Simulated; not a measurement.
# Timings for CH3B: PBE, CCSD(T) and more

CH3B has 5 atoms, and is taken here as neutral and with spin multiplicity 5, which need not be its ground state. A run at the CCSD(T)/def2-QZVPP level (204 basis functions) took 30 s, on 4 threads of an Arm Neoverse V2. Every run below took under five minutes.

Neighbour distances: B–C 1.51 Å, C–H 1.09 Å, B–H 1.19 Å. Single points, computed with an electronic-structure code. Settings: unrestricted.

| Method | Basis | Energy (hartree) | Correlation energy (hartree) | Wall time | Hardware | Notes |
| --- | --- | --- | --- | --- | --- | --- |
| LDA | cc-pVDZ (43 functions) | −63.66481 | – | 2.6 s | 1 thread, AMD EPYC |  |
| PBE | cc-pVDZ (43 functions) | −64.25656 | – | 4.1 s | 1 thread, AMD EPYC |  |
| r²SCAN | cc-pVDZ (43 functions) | −64.32536 | – | 5.0 s | 1 thread, AMD EPYC |  |
| HF | cc-pVDZ (43 functions) | −63.94609 | – | 1.4 s | 1 thread, AMD EPYC |  |
| HSE06 | cc-pVDZ (43 functions) | −64.26633 | – | 3.3 s | 1 thread, AMD EPYC |  |
| PBE0 | cc-pVDZ (43 functions) | −64.27084 | – | 3.0 s | 1 thread, AMD EPYC |  |
| ωB97M-V | cc-pVDZ (43 functions) | −64.29754 | – | 8.5 s | 1 thread, AMD EPYC |  |
| B2PLYP | cc-pVDZ (43 functions) | −64.26622 | – | 4.6 s | 1 thread, AMD EPYC | 2 frozen orbitals |
| MP2 | def2-SVP (43 functions) | −64.05453 | −0.16141 | 1.5 s | 1 thread, AMD EPYC | 2 frozen orbitals |
| RPA@PBE | cc-pVDZ (43 functions) | −64.26901 | −0.34092 | 5.0 s | 1 thread, AMD EPYC | 2 frozen orbitals |
| CCSD | cc-pVDZ (43 functions) | −64.14261 | −0.19652 | 6.0 s | 1 thread, AMD EPYC | 2 frozen orbitals |
| CCSD(T) | cc-pVDZ (43 functions) | −64.14830 | −0.20221 | 6.0 s | 1 thread, AMD EPYC | 2 frozen orbitals |
| CCSD(T) | def2-TZVPP (104 functions) | −64.20985 | −0.24220 | 11 s | 1 × NVIDIA H100 + 2 threads, AMD EPYC 7R13 (Zen 3) | 2 frozen orbitals |
| CCSD(T) | def2-QZVPP (204 functions) | −64.22522 | −0.25394 | 30 s | 4 threads, Arm Neoverse V2 | 2 frozen orbitals |
| CCSDT(Q) | cc-pVDZ (43 functions) | −64.14966 | −0.20357 | 68 s | 1 thread, AMD EPYC | 2 frozen orbitals |

No ratio to PBE/cc-pVDZ is drawn for the higher levels, because of different hardware or settings or searches for a lower state. CCSDT(Q)/cc-pVDZ lies 1.36 millihartree below CCSD(T)/cc-pVDZ. The T1 diagnostic reaches 0.051, so coupled cluster is less dependable here than usual. A busy host probably lengthened several of these runs.

The CCSD(T)/def2-QZVPP run was launched with `dft run in.yaml --threads 4 --pin off --events-out ev --progress --plain --max-ram 9574MiB`.

Times are wall-clock times, each measured once on a shared host, where other jobs can slow it. Other jobs may have used the GPU too. The times of the program are those of a development build of December 2026. Unless noted, its times include a search for a lower state from other starts. The results hold for the settings shown, and need not be converged.
